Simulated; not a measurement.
# C5H9N: results and run times by method

C5H9N has 15 atoms, and is taken here with a charge of +1 and with spin multiplicity 2. A run at the CCSD(T)/def2-TZVPP level (312 basis functions) needed 35 s, on one NVIDIA H100 GPU and 2 threads of an AMD EPYC 7R13 (Zen 3). Every run below took under five minutes.

Neighbour distances: C–N 1.16 to 1.43 Å, C–C 1.53 Å, C–H 1.09 Å. Single points, run with an electronic-structure code. Settings: unrestricted. Each one ran with one NVIDIA H100 GPU and 2 threads of an AMD EPYC 7R13 (Zen 3).

| Method | Basis | Energy (hartree) | Correlation energy (hartree) | Wall time | Notes |
| --- | --- | --- | --- | --- | --- |
| PBE-D4 | def2-TZVPP (312 functions) | −250.04147 | – | 45 s |  |
| r²SCAN-D4 | def2-TZVPP (312 functions) | −250.21567 | – | 26 s |  |
| B3LYP-D4 | def2-TZVPP (312 functions) | −250.38345 | – | 51 s |  |
| PBE0-D4 | def2-TZVPP (312 functions) | −250.06145 | – | 12 s |  |
| ωB97M-V | def2-TZVPP (312 functions) | −250.23496 | – | 17 s |  |
| B2PLYP | def2-TZVPP (312 functions) | −250.13550 | – | 25 s | 6 frozen orbitals |
| MP2 | def2-QZVPP (612 functions) | −249.77986 | −1.02203 | 27 s | 6 frozen orbitals |
| CCSD(T) | def2-TZVPP (312 functions) | −249.82636 | −1.07972 | 35 s | 6 frozen orbitals |

No ratio to PBE-D4/def2-TZVPP is drawn for the higher levels, because of different settings or searches for a lower state. ⟨S²⟩ of the unrestricted determinant reaches 1.17, against 0.75 for a pure spin state. A busy host probably lengthened the runs of B2PLYP/def2-TZVPP and MP2/def2-QZVPP.

Another geometry was used too. Neighbour distances: C–N 1.19 to 1.44 Å, C–C 1.50 to 1.55 Å, C–H 1.05 to 1.18 Å. The geometry need not be a minimum. Single point, run with an electronic-structure code. Settings: def2-TZVP (240 functions); unrestricted. RPA@HF (6 frozen orbitals) took 77 s on 2 threads of an AMD EPYC 7R13 (Zen 3). Result: energy −249.85217 hartree, correlation energy −1.13114 hartree.

⟨S²⟩ of the unrestricted determinant reaches 1.27, against 0.75 for a pure spin state.

The CCSD(T)/def2-TZVPP run was launched with `dft run in.yaml --threads 2 --pin off --events-out ev --progress --plain --max-ram 32768MiB --backend cuda --devices 0, --max-vram 18GiB`.

Each time is the wall time of a single run on a host shared with other jobs, which makes it rough. Other jobs may have used the GPU too. The program was a development build of December 2026, and later builds may differ in speed. Unless noted, its times include a search for a lower state from other starts. The results hold for the settings shown, and need not be converged.
